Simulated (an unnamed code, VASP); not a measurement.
# How long does HSE06 take for NaMg32O32?

The system is a supercell of composition NaMg32O32 with a charge of +1 per cell. A run at the HSE06 level (65 atoms, 1×1×1 k mesh) finished in 30 s in the unnamed code, on one NVIDIA H100 GPU and 2 threads of an AMD EPYC 7R13 (Zen 3).

Cell: 65 atoms, edges of 8.429 Å, angles of 90°, 9.21 Å³ per atom. Single points with forces, populations and analysis of states, run with the unnamed code. Settings: no spin polarisation.

| Method | Basis | k mesh | Gap (eV) | Largest force (eV/Å) | Wall time | Hardware | Notes |
| --- | --- | --- | --- | --- | --- | --- | --- |
| PBE | PAW, 420 eV | 1×1×1 shifted | 5.67 | 0.015 | 10 s | 1 × NVIDIA H100 + 2 threads, AMD EPYC 7R13 (Zen 3) | symmetry off |
| PBEsol | PAW, 420 eV | 1×1×1 | 4.57 | 0.048 | 8.8 s | 1 × NVIDIA H100 + 2 threads, AMD EPYC 7R13 (Zen 3) |  |
| r²SCAN | PAW, 500 eV | 1×1×1 shifted | 6.52 | 0.067 | 2.3 s | 1 × NVIDIA GB200 + 8 threads, Arm Neoverse V2 | symmetry off |
| HSE06 | PAW, 420 eV | 1×1×1 | 6.45 | 0.090 | 30 s | 1 × NVIDIA H100 + 2 threads, AMD EPYC 7R13 (Zen 3) |  |

No ratio to PBE is drawn for r²SCAN or HSE06, since the runs differ in hardware or settings. The gap is 1.88 eV wider with HSE06 than with PBEsol.

Cell: 65 atoms, edges of 8.429 Å, angles of 90°, 9.21 Å³ per atom. Its atoms' positions may differ from those above. Single points with forces and stress, run with VASP 6.6.1. Settings: a 1×1×1 shifted k mesh; no spin polarisation; symmetry off. Each run used 1 MPI rank on an Intel Xeon.

| Method | Basis | Largest force (eV/Å) | Notes |
| --- | --- | --- | --- |
| PBEsol | PAW (Mg, Na_pv, O), 520 eV | 0.046 |  |
| r²SCAN | PAW (Mg, Na_pv, O), 580 eV | 0.115 |  |
| HSE06 | PAW (Mg, Na_pv, O), 520 eV | 0.163 | PRECFOCK = Fast |

The HSE06 (unnamed code) run was launched with `dft run in.yaml --threads 2 --pin off --max-ram 30400MiB --runs-dir r --events-out ev --progress --plain --backend cuda --devices 0, --max-vram 18GiB`.

Times are wall-clock times, each measured once on a host shared with other jobs, which makes it rough. Other jobs may have used the GPU too. The times of the unnamed code are those of a development build of December 2026. Gaps lie between the cell's highest filled and lowest empty level on the k mesh. The 1×1×1 mesh is coarse, and a denser one would cost more. Results belong to these settings; their convergence is not shown here.
